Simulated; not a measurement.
Timings for AlH3O2F2: PBE, CCSD(T) and more

AlH3O2F2 has 8 atoms, and is taken here as neutral and with spin multiplicity 1. A run at the CCSD(T)/def2-TZVPP level (208 basis functions) finished in 1.9 min, on 4 threads of an AMD EPYC 7R43 (Zen 3). Every run below took under five minutes.

Neighbour distances include: Al–F 1.66 to 1.68 Å, Al–O 1.99 Å, O–O 1.42 Å, Al–H 1.56 Å. The geometry need not be a minimum. Single points, run with an electronic-structure code. Each one ran with 4 threads of an AMD EPYC 7R43 (Zen 3).

Method     Basis                       Energy (hartree)  Correlation energy (hartree)  HOMO–LUMO gap (eV)  Wall time  Notes
LDA        def2-TZVPP (208 functions)  −591.21915        –                             –                   1.3 s
PBE-D4     def2-TZVPP (208 functions)  −594.14072        –                             –                   1.8 s
B97M-V     def2-TZVPP (208 functions)  −594.44400        –                             –                   6.5 s
r²SCAN-D4  def2-TZVPP (208 functions)  −594.44240        –                             –                   3.4 s
HF         STO-3G (32 functions)       −584.55648        –                             –                   0.20 s
B3LYP-D4   def2-TZVPP (208 functions)  −594.65444        –                             –                   2.9 s
PBE0-D4    def2-TZVPP (208 functions)  −594.15565        –                             8.23                2.9 s
ωB97M-V    def2-TZVPP (208 functions)  −594.51347        –                             –                   7.5 s
PBE-QIDH   def2-TZVPP (208 functions)  −594.02336        –                             –                   6.5 s      9 frozen orbitals
MP2        def2-QZVPP (388 functions)  −593.71207        −1.17510                      –                   15 s       9 frozen orbitals
RPA@PBE    def2-TZVPP (208 functions)  −594.09267        −1.64538                      –                   6.0 s      9 frozen orbitals
CCSD(T)    def2-TZVPP (208 functions)  −593.63981        −1.12757                      –                   1.9 min    9 frozen orbitals

At the same numerical settings on the same kind of machine, PBE-QIDH/def2-TZVPP took about 3.6 times as long as PBE-D4/def2-TZVPP, RPA@PBE/def2-TZVPP about 3.3 times and CCSD(T)/def2-TZVPP about 64 times. No ratio to PBE-D4/def2-TZVPP is drawn for MP2/def2-QZVPP, since the runs differ in settings.

The CCSD(T)/def2-TZVPP run was launched with:
    dft run in.yaml --threads 4 --pin off --events-out ev --progress --plain --max-ram 9574MiB

Each time is the wall time of a single run on a host shared with other jobs, which makes it rough. The times of the program are those of a development build of December 2026. Unless noted, its times include a search for a lower state from other starts. The results hold for the settings shown, and need not be converged.
